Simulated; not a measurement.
# How long does PBE0 take for Si13H20?

Si13H20 has 33 atoms, and is taken here as neutral and with spin multiplicity 3, which need not be its ground state. A run at the PBE0-D4/def2-TZVP level (601 basis functions) finished in 19 s, on one NVIDIA H100 GPU and 2 threads of an AMD EPYC 7R13 (Zen 3). Every run below took under a minute.

Neighbour distances: Si–Si 2.35 to 2.36 Å, Si–H 1.51 Å. Single points, run with an electronic-structure code. Settings: density fitting. Each one ran with one NVIDIA H100 GPU and 2 threads of an AMD EPYC 7R13 (Zen 3).

| Method | Basis | Energy (hartree) | Wall time | Notes |
| --- | --- | --- | --- | --- |
| BLYP-D3(BJ)-ATM | def2-mTZVPP (451 functions) | −3775.44829 | 51 s | restricted open-shell |
| PBE-D4 | def2-TZVP (601 functions) | −3773.61127 | 13 s | unrestricted; no search from other starts; started from an earlier run |
| PBE0-D4 | def2-TZVP (601 functions) | −3773.96836 | 19 s | unrestricted; no search from other starts |

No ratio to PBE-D4/def2-TZVP is drawn for PBE0-D4/def2-TZVP, since the runs differ in settings.

The PBE0-D4/def2-TZVP run was launched with `dft run in.yaml --threads 2 --pin off --events-out ev --progress --plain --max-ram 32768MiB --backend cuda --devices 0, --max-vram 18GiB`.

Times are wall-clock times, each measured once on a shared host, where other jobs can slow it. Other jobs may have used the GPU too. The program was a development build of December 2026, and later builds may differ in speed. Unless noted, its times include a search for a lower state from other starts. Results belong to these settings; their convergence is not shown here.
